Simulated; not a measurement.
NaAuGa2N2: results and run times by method

The system is a crystal of composition NaAuGa2N2. A run at the r²SCAN level (6 atoms, 10×8×6 k mesh) took 1.8 min, on 1 thread of an Intel Xeon Platinum 8488C (Sapphire Rapids).

Starting cell: 6 atoms, space group Pmm2, edges of 3.419, 4.116 and 6.727 Å, angles of 90°, 15.78 Å³ per atom. Relaxation of cell and atoms, computed with an electronic-structure code. Settings: plane waves to 420 eV with PAW; a 10×8×6 k mesh; no spin polarisation. PBE took 6.8 min on 1 thread of an Intel Xeon Platinum 8488C (Sapphire Rapids). Result: relaxed volume 15.66 Å³/atom, no gap.

Another cell: 6 atoms, space group Pmm2, edges of 3.402, 4.181 and 6.607 Å, angles of 90°, 15.66 Å³ per atom. Single point with forces and stress, run with an electronic-structure code. Settings: plane waves to 500 eV with PAW; a 10×8×6 k mesh; no spin polarisation. r²SCAN took 1.8 min on 1 thread of an Intel Xeon Platinum 8488C (Sapphire Rapids). Result: no gap, pressure −3.9 GPa, largest force 0.426 eV/Å.

The r²SCAN run was launched with:
    dft run input.yaml --threads 1 --pin off --max-ram 2560MiB --backend cpu --events-out ev --progress --plain --runs-dir out

Each time is the wall time of a single run on a host shared with other jobs, which makes it rough. The program was a development build of December 2026, and later builds may differ in speed. The results hold for the settings shown, and need not be converged.
